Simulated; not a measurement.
# Timings for CH5AlSe2: r²SCAN and PBE0

CH5AlSe2 (SMILES [CH3][Al]([SeH])[SeH]) has 9 atoms, and is taken here as neutral and with spin multiplicity 3, which need not be its ground state. A run at the PBE0/def2-TZVPD level (239 basis functions) finished in 66 s, on 2 threads of an Intel Xeon Platinum 8488C (Sapphire Rapids).

Neighbour distances: Al–Se 2.32 Å, Al–C 1.95 Å, Se–H 1.47 Å, C–H 1.10 Å. Single point, run with an electronic-structure code. Settings: def2-TZVPD (239 functions); unrestricted. PBE0 took 66 s on 2 threads of an Intel Xeon Platinum 8488C (Sapphire Rapids). Result: energy −5085.87035 hartree.

Another geometry was used too. Neighbour distances: Al–Se 2.33 Å, Al–C 1.98 Å, Se–H 1.44 Å, C–H 1.10 Å. Single point, run with an electronic-structure code. Settings: def2-SVP (121 functions); unrestricted; no search from other starts. r²SCAN-D4 took 6.0 s on 2 threads of an Intel Xeon Platinum 8488C (Sapphire Rapids). Result: energy −5085.83170 hartree.

The PBE0/def2-TZVPD run was launched with `dft run input.yaml --threads 2 --pin off --max-ram 4350MiB --events-out events.jsonl --progress --plain --runs-dir runs`.

Each time is the wall time of a single run on a host shared with other jobs, which makes it rough. The times of the program are those of a development build of December 2026. Unless noted, its times include a search for a lower state from other starts. Results belong to these settings; their convergence is not shown here.
